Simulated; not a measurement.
# What PBEsol and HSE06 cost for Al47BN48

The system is a periodic cell of composition Al47BN48. A run at the HSE06 level (96 atoms, 1×1×1 k mesh) finished in 24 s, on one NVIDIA GB300 GPU and 8 threads of an Arm Neoverse V2. Every run below took under a minute.

Cell: 96 atoms, space group Pm, edges of 9.259, 10.779 and 9.958 Å, angles of 90°, 10.35 Å³ per atom. Single point with forces, populations and analysis of states, run with an electronic-structure code. Settings: plane waves to 420 eV with PAW; a 1×1×1 k mesh; no spin polarisation. HSE06 took 24 s on one NVIDIA GB300 GPU and 8 threads of an Arm Neoverse V2. Result: gap 5.58 eV, largest force 0.267 eV/Å.

Starting cell: 96 atoms, space group P1, edges of 9.290, 10.727 and 9.920 Å, angles of 90°, 10.30 Å³ per atom. Relaxation of the atoms and part of the cell, computed with an electronic-structure code. Further output: populations. Settings: plane waves to 420 eV with PAW; a 1×1×1 shifted k mesh; no spin polarisation. PBEsol took 8.3 s on one NVIDIA GB300 GPU and 8 threads of an Arm Neoverse V2. Result: relaxed volume 10.35 Å³/atom, gap 5.66 eV.

Each time is the wall time of a single run on a shared host, where other jobs can slow it. Other jobs may have used the GPU too. The program was a development build of December 2026, and later builds may differ in speed. Gaps are read on the k mesh, which can miss the band edges. Results belong to these settings; their convergence is not shown here.
